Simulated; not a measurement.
# How long does CCSD(T) take for CH5BF2Si?

CH5BF2Si (SMILES CB(F)[SiH2]F) has 10 atoms, and is taken here as neutral and with spin multiplicity 1. A run at the CCSD(T)/def2-TZVPP level (236 basis functions) finished in 70 s, on 4 threads of an Intel Xeon Platinum 8488C (Sapphire Rapids). Every run below took under five minutes.

Neighbour distances include: Si–F 1.61 Å, B–Si 2.04 Å, B–F 1.33 Å, B–C 1.55 Å. Single points, computed with an electronic-structure code. Each run used 4 threads of an Intel Xeon Platinum 8488C (Sapphire Rapids).

| Method | Basis | Energy (hartree) | Correlation energy (hartree) | HOMO–LUMO gap (eV) | Dipole (D) | Wall time | Notes |
| --- | --- | --- | --- | --- | --- | --- | --- |
| PBE-D4 | def2-TZVPP (236 functions) | −554.93831 | – | 4.33 | 1.04 | 1.4 s | also forces |
| r²SCAN-D4 | def2-TZVPP (236 functions) | −555.22738 | – | 4.89 | 1.03 | 2.3 s | also forces |
| B3LYP-D4 | def2-TZVPP (236 functions) | −555.42076 | – | 6.25 | 0.98 | 2.7 s | also forces |
| PBE0-D4 | def2-TZVPP (236 functions) | −554.98180 | – | 6.64 | – | 1.8 s |  |
| ωB97X-V | def2-TZVPP (236 functions) | −555.24834 | – | 11.26 | – | 4.2 s |  |
| B2PLYP | def2-TZVPP (236 functions) | −555.08887 | – | – | – | 3.2 s | 9 frozen orbitals |
| MP2 | def2-QZVPP (448 functions) | −554.50495 | −0.96478 | – | – | 14 s | 9 frozen orbitals |
| CCSD(T) | def2-TZVPP (236 functions) | −554.47557 | −0.95684 | – | – | 70 s | 9 frozen orbitals |

At the same numerical settings on the same kind of machine, r²SCAN-D4/def2-TZVPP took about 1.6 times as long as PBE-D4/def2-TZVPP, and B3LYP-D4/def2-TZVPP about 1.8 times. No ratio to PBE-D4/def2-TZVPP is drawn for the other higher levels, since the runs differ in settings.

The CCSD(T)/def2-TZVPP run was launched with `dft run in.yaml --threads 4 --pin off --events-out ev --progress --plain --max-ram 10444MiB`.

Times are wall-clock times, each measured once on a shared host, where other jobs can slow it. The times of the program are those of a development build of December 2026. Unless noted, its times include a search for a lower state from other starts. The results hold for the settings shown, and need not be converged.
